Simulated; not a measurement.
CuInSe2: results and run times by method

The system is a periodic cell of composition CuInSe2. A run at the HSE06 level (64 atoms, 1×1×1 k mesh) needed 2.1 min, on one NVIDIA H100 GPU and 2 threads of an AMD EPYC 7R13 (Zen 3). Every run below took under five minutes.

Cell: 64 atoms, space group I-42d, edges of 11.525, 11.525 and 11.596 Å, angles of 90°, 24.07 Å³ per atom. Single points with forces, populations and analysis of states, computed with an electronic-structure code. Settings: a 1×1×1 k mesh; no spin polarisation. Hardware for each run: one NVIDIA H100 GPU and 2 threads of an AMD EPYC 7R13 (Zen 3).

Method  Basis        Gap (eV)  Largest force (eV/Å)  Wall time  Notes
PBEsol  PAW, 420 eV  none      0.018                 8.6 s      also stress
r²SCAN  PAW, 500 eV  0.03      0.250                 15 s
HSE06   PAW, 420 eV  0.77      0.577                 2.1 min

No ratio to PBEsol is drawn for r²SCAN or HSE06, since the runs differ in settings. HSE06 gives a gap of 0.77 eV where PBEsol gives none.

The HSE06 run was launched with:
    dft run in.yaml --threads 2 --pin off --max-ram 20900MiB --runs-dir r --events-out ev --progress --plain --backend cuda --devices 0, --max-vram 18GiB

Each time is the wall time of a single run on a host shared with other jobs, which makes it rough. Other jobs may have used the GPU too. The program was a development build of December 2026, and later builds may differ in speed. Gaps are read on the k mesh, which can miss the band edges. The 1×1×1 mesh is coarse, and a denser one would cost more. The results hold for the settings shown, and need not be converged.
